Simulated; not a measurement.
# CaSb2: results and run times by method

The system is a crystal of composition CaSb2. A relaxation of cell and atoms at the r²SCAN level (6 atoms, 8×8×4 k mesh) took 23 min, on 2 threads of an AMD EPYC (Zen 3).

Starting cell: 6 atoms, space group P2_1/m, edges of 4.697, 4.271 and 9.001 Å, angles of 90°, 103° and 90°, 29.32 Å³ per atom. Relaxations of cell and atoms, computed with an electronic-structure code. Settings: no spin polarisation.
- PBE (plane waves to 420 eV with PAW; 6×6×3 mesh): 32 s on 2 threads of an Intel Xeon 6975P-C (Granite Rapids); relaxed volume 28.76 Å³/atom, no gap
- PBEsol (plane waves to 420 eV with PAW; 6×6×3 mesh): 35 s on 2 threads of an Intel Xeon 6975P-C (Granite Rapids); relaxed volume 27.14 Å³/atom, no gap
- r²SCAN (plane waves to 500 eV with PAW; 8×8×4 mesh; also fields on a grid): 23 min on 2 threads of an AMD EPYC (Zen 3); relaxed volume 29.34 Å³/atom, no gap

No ratio to PBE is drawn for r²SCAN, since the runs differ in hardware and settings.

The r²SCAN run was launched with `dft run input.yaml --threads 2 --pin off --max-ram 5120MiB --backend cpu --events-out ev --progress --plain --runs-dir out`.

Each time is the wall time of a single run on a host shared with other jobs, which makes it rough. The program was a development build of December 2026, and later builds may differ in speed. Results belong to these settings; their convergence is not shown here.
